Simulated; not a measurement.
# The cost of calculations on WSi9H12F6

WSi9H12F6 has 28 atoms, and is taken here as neutral and with spin multiplicity 1. A run at the CCSD(T)/def2-SVP level (286 basis functions) needed 22 s, on one NVIDIA H100 GPU and 11 threads of an AMD EPYC 7R13 (Zen 3). Every run below took under a minute.

Neighbour distances include: W–Si 2.59 Å, W–F 1.85 to 1.87 Å, Si–Si 2.34 to 2.37 Å, Si–F 1.64 Å. Single points, computed with an electronic-structure code. Settings: core potential. Hardware for each run: one NVIDIA H100 GPU and 11 threads of an AMD EPYC 7R13 (Zen 3).

| Method | Basis | Energy (hartree) | Dipole (D) | Wall time | Notes |
| --- | --- | --- | --- | --- | --- |
| LDA | def2-TZVPP | −3265.22909 | 3.49 | 13 s | also forces |
| PBE-D4 | def2-TZVPP | −3277.75394 | 3.12 | 12 s | also forces |
| B97M-V | def2-TZVPP | −3278.69618 | 3.12 | 17 s | also forces |
| r²SCAN-D4 | def2-TZVPP | −3279.14802 | 3.39 | 13 s | also forces |
| B3LYP-D4 | def2-TZVPP | −3279.81121 | 3.79 | 16 s | also forces |
| PBE0-D4 | def2-TZVPP | −3277.92030 | 3.73 | 14 s | also forces |
| ωB97M-V | def2-TZVPP | −3279.09264 | 3.73 | 16 s | also forces |
| PBE-QIDH | def2-TZVPP | −3276.90482 | – | 9.8 s |  |
| MP2 | def2-TZVPP | −3274.09081 | – | 12 s |  |
| CCSD(T) | def2-SVP (286 functions) | −3271.85858 | – | 22 s |  |

No ratio to PBE-D4/def2-TZVPP is drawn for the higher levels, because of different settings or a GPU on a shared host.

Times are wall-clock times, each measured once on a host shared with other jobs, which makes it rough. Other jobs may have used the GPU too. The program was a development build of December 2026, and later builds may differ in speed. Unless noted, its times include a search for a lower state from other starts. The results hold for the settings shown, and need not be converged.
